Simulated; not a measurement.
# Timings for Li4H3F: PBEsol and r²SCAN

The system is a periodic cell of composition Li4H3F. A run at the r²SCAN level (64 atoms, 1×1×1 shifted k mesh) took 11 s, on 7 threads of an Arm Neoverse V2.

Starting cell: 64 atoms, space group P1, edges of 7.974 Å, angles of 90°, 7.92 Å³ per atom. Relaxation of the atoms and part of the cell, computed with an electronic-structure code. Further output: populations. Settings: plane waves to 420 eV with PAW; a 1×1×1 shifted k mesh; no spin polarisation; symmetry off. PBEsol took 10 s on 7 threads of an Arm Neoverse V2. Result: relaxed volume 7.99 Å³/atom, gap 4.87 eV.

Another cell: 64 atoms, space group P1, edges of 7.996 Å, angles of 90°, 7.99 Å³ per atom. Single point with forces, populations and analysis of states, computed with an electronic-structure code. Settings: plane waves to 500 eV with PAW; a 1×1×1 shifted k mesh; no spin polarisation; symmetry off. r²SCAN took 11 s on 7 threads of an Arm Neoverse V2. Result: gap 5.71 eV, largest force 0.028 eV/Å.

The r²SCAN run was launched with `dft run in.yaml --threads 7 --pin off --max-ram 13300MiB --runs-dir r --events-out ev --progress --plain`.

Times are wall-clock times, each measured once on a host shared with other jobs, which makes it rough. The times of the program are those of a development build of December 2026. Gaps are read on the k mesh, which can miss the band edges. The 1×1×1 mesh is coarse, and a denser one would cost more. The results hold for the settings shown, and need not be converged.
